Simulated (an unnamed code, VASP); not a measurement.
RhBi at 2 levels of theory: results, times and hardware

The system is a crystal of composition RhBi. A run at the r²SCAN+U level (2 atoms, 10×10×9 k mesh) finished in 7.1 min in VASP, with 1 MPI rank on an Intel Xeon Platinum 8259CL (Cascade Lake).

Starting cell: 2 atoms, space group P4/mmm, edges of 4.043, 4.043 and 2.948 Å, angles of 90°, 24.10 Å³ per atom. Relaxation of cell and atoms, run with the unnamed code. Settings: plane waves to 420 eV with PAW; a 5×5×7 k mesh; no spin polarisation; PBE on 1 thread of an Arm Neoverse V1. Result: relaxed volume 20.21 Å³/atom, no gap.

Another cell: 2 atoms, space group P4/mmm, edges of 3.435, 3.435 and 3.870 Å, angles of 90°, 22.83 Å³ per atom. Single point with forces, stress and fields on a grid, computed with VASP 6.6.1. Settings: plane waves to 520 eV with PAW (Bi_d, Rh_pv); a 10×10×9 k mesh; no spin polarisation. r²SCAN+U (U = 3.55 eV on Rh) took 7.1 min with 1 MPI rank on an Intel Xeon Platinum 8259CL (Cascade Lake). Result: no gap, pressure −13.5 GPa.

The time of r²SCAN+U includes a first step with PBE, which took 77 s.

Each step of the r²SCAN+U run was launched with:
    mpirun -np 1 vasp_std > vasp.out

Each time is the wall time of a single run on a host shared with other jobs, which makes it rough. The unnamed code was a development build of December 2026. Results belong to these settings; their convergence is not shown here.
